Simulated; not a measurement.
# Timings for CH8AlClSi: PBE, CCSD(T) and more

CH8AlClSi has 12 atoms, and is taken here as neutral and with spin multiplicity 1. A run at the CCSD(T)/def2-TZVPP level (269 basis functions) finished in 1.9 min, on 4 threads of an Arm Neoverse V2. Every run below took under five minutes.

Neighbour distances include: Al–Cl 2.12 Å, Al–Si 2.45 Å, Al–C 1.95 Å, Si–H 1.49 Å. No bond of normal length joins CH6AlClSi and H2, which come within 2.39 Å. Single points, run with an electronic-structure code. Each one ran with 4 threads of an Arm Neoverse V2.

| Method | Basis | Energy (hartree) | Correlation energy (hartree) | HOMO–LUMO gap (eV) | Wall time | Notes |
| --- | --- | --- | --- | --- | --- | --- |
| LDA | def2-TZVPP (269 functions) | −1030.98298 | – | – | 1.4 s |  |
| PBE-D4 | def2-TZVPP (269 functions) | −1034.59156 | – | – | 2.1 s |  |
| B97M-V | def2-TZVPP (269 functions) | −1034.88258 | – | – | 10 s |  |
| r²SCAN-D4 | def2-TZVPP (269 functions) | −1035.02208 | – | – | 4.3 s |  |
| HF | STO-3G (40 functions) | −1021.32931 | – | – | 0.10 s |  |
| B3LYP-D4 | def2-TZVPP (269 functions) | −1035.21736 | – | – | 3.0 s |  |
| PBE0-D4 | def2-TZVPP (269 functions) | −1034.69468 | – | 6.42 | 3.5 s |  |
| ωB97M-V | def2-TZVPP (269 functions) | −1035.02366 | – | – | 9.0 s |  |
| B2PLYP | def2-TZVPP (269 functions) | −1034.71614 | – | – | 6.0 s | 16 frozen orbitals |
| MP2 | def2-QZVPP (507 functions) | −1033.65200 | −0.65347 | – | 21 s | 16 frozen orbitals |
| RPA@PBE | def2-TZVPP (269 functions) | −1034.02153 | −1.10704 | – | 4.7 s | 16 frozen orbitals |
| CCSD(T) | def2-TZVPP (269 functions) | −1033.66640 | −0.69902 | – | 1.9 min | 16 frozen orbitals |

With matching settings and hardware, B2PLYP/def2-TZVPP took about 2.8 times as long as PBE-D4/def2-TZVPP, RPA@PBE/def2-TZVPP about 2.2 times and CCSD(T)/def2-TZVPP about 55 times. No ratio to PBE-D4/def2-TZVPP is drawn for MP2/def2-QZVPP, since the runs differ in settings.

The CCSD(T)/def2-TZVPP run was launched with `dft run in.yaml --threads 4 --pin off --events-out ev --progress --plain --max-ram 9574MiB`.

Times are wall-clock times, each measured once on a shared host, where other jobs can slow it. The program was a development build of December 2026, and later builds may differ in speed. Unless noted, its times include a search for a lower state from other starts. Results belong to these settings; their convergence is not shown here.
